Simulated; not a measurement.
# CH7BO4 at 3 levels of theory: results, times and hardware

CH7BO4 (SMILES OC(O)O[BH2-][OH2+]) has 13 atoms, and is taken here as neutral and with spin multiplicity 1. A run at the CCSD(T)/def2-SVP level (119 basis functions) took 25 s, on 2 threads of an Arm Neoverse V1. Every run below took under a minute.

Neighbour distances include: C–O 1.36 to 1.44 Å, B–O 1.45 to 1.66 Å, O–H 0.97 to 1.00 Å, C–H 1.11 Å. Single points, computed with an electronic-structure code. Each one ran with 2 threads of an Arm Neoverse V1.

| Method | Basis | Energy (hartree) | Correlation energy (hartree) | Wall time | Notes |
| --- | --- | --- | --- | --- | --- |
| MP2 | def2-TZVPP (284 functions) | −367.53857 | −1.26336 | 8.7 s | 6 frozen orbitals |
| CCSD(T) | def2-SVP (119 functions) | −366.89366 | −1.06064 | 25 s | 6 frozen orbitals |

No ratio is drawn from the two times, since the runs differ in settings.

Another geometry was used too. Neighbour distances include: C–O 1.36 to 1.43 Å, B–O 1.45 to 1.71 Å, O–H 0.96 to 0.99 Å, C–H 1.10 Å. Single point, run with an electronic-structure code. Settings: def2-SVP (119 functions); no search from other starts. r²SCAN-D4 took 2.5 s on 2 threads of an Arm Neoverse V1. Result: energy −367.63557 hartree, HOMO–LUMO gap 7.58 eV.

The CCSD(T)/def2-SVP run was launched with `dft run input.yaml --threads 2 --pin off --max-ram 5220MiB --events-out events.jsonl --progress --plain --runs-dir runs`.

Each time is the wall time of a single run on a host shared with other jobs, which makes it rough. The program was a development build of December 2026, and later builds may differ in speed. Unless noted, its times include a search for a lower state from other starts. The results hold for the settings shown, and need not be converged.
